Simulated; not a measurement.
Timings for C5H10O2: r²SCAN0 and PBE-QIDH

C5H10O2 (SMILES CCCCC(=O)O) has 17 atoms, and is taken here as neutral and with spin multiplicity 3, which need not be its ground state. A run at the PBE-QIDH/def2-mTZVPP level (193 basis functions) finished in 46 s, on 2 threads of an AMD EPYC 7R13 (Zen 3). Every run below took under a minute.

Neighbour distances: C–O 1.20 to 1.35 Å, C–C 1.50 to 1.52 Å, O–H 0.97 Å, C–H 1.09 to 1.10 Å. Single point with forces, run with an electronic-structure code. Settings: def2-mTZVPP (193 functions); unrestricted; density fitting. r²SCAN0-D3(BJ)-ATM took 16 s on 2 threads of an AMD EPYC 7R13 (Zen 3). Result: energy −346.72512 hartree, dipole 0.12 D.

Another geometry was used too. Neighbour distances: C–O 1.11 to 1.44 Å, C–C 1.49 to 1.79 Å, O–H 0.99 Å, C–H 0.80 to 1.29 Å. The geometry need not be a minimum. Single point with forces, computed with an electronic-structure code. Settings: def2-mTZVPP (193 functions); unrestricted; scalar-relativistic. PBE-QIDH (7 frozen orbitals) took 46 s on 2 threads of an AMD EPYC 7R13 (Zen 3). Result: energy −346.27266 hartree.

The PBE-QIDH run was launched with:
    dft run in.yaml --threads 2 --pin off --events-out ev --progress --plain --max-ram 32768MiB --backend cpu

Each time is the wall time of a single run on a host shared with other jobs, which makes it rough. The program was a development build of December 2026, and later builds may differ in speed. Unless noted, its times include a search for a lower state from other starts. The results hold for the settings shown, and need not be converged.
